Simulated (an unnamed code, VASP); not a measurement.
# Timings for LiVO2: r²SCAN

The system is a crystal of composition LiVO2. A relaxation of cell and atoms at the r²SCAN+U level (8 atoms, 4×3×7 k mesh) finished in 3.9 min in the unnamed code, on 2 threads of an Arm Neoverse V1, building on an earlier run.

Starting cell: 8 atoms, space group Pmmn, edges of 4.524, 5.690 and 2.778 Å, angles of 90°, 8.94 Å³ per atom. Relaxation of cell and atoms, run with the unnamed code. Further output: DOS, Bader charges, populations and fields on a grid. Settings: plane waves to 500 eV with PAW; a 4×3×7 k mesh; spin-polarised; started from an earlier run. r²SCAN+U (U = 3.2 eV on V) took 3.9 min on 2 threads of an Arm Neoverse V1. Result: relaxed volume 9.18 Å³/atom, gap 1.91 eV.

Another cell: 16 atoms, space group Pmmn, edges of 2.654, 5.883 and 8.883 Å, angles of 90°, 8.67 Å³ per atom. Single point with forces, stress, populations and fields on a grid, run with VASP 6.6.1. Settings: plane waves to 520 eV with PAW (Li_sv, O, V_sv); a 7×3×2 k mesh; spin-polarised; symmetry off; PBE. Result: no gap, largest force 6.624 eV/Å.

The forces show that the atoms are well away from equilibrium.

The r²SCAN+U run was launched with `dft run input.yaml --threads 2 --pin off --max-ram 4096MiB --backend cpu --events-out ev --progress --plain --runs-dir out`.

Times are wall-clock times, each measured once on a host shared with other jobs, which makes it rough. The unnamed code was a development build of December 2026, and later builds may differ in speed. Gaps are read on the k mesh, which can miss the band edges. The results hold for the settings shown, and need not be converged.
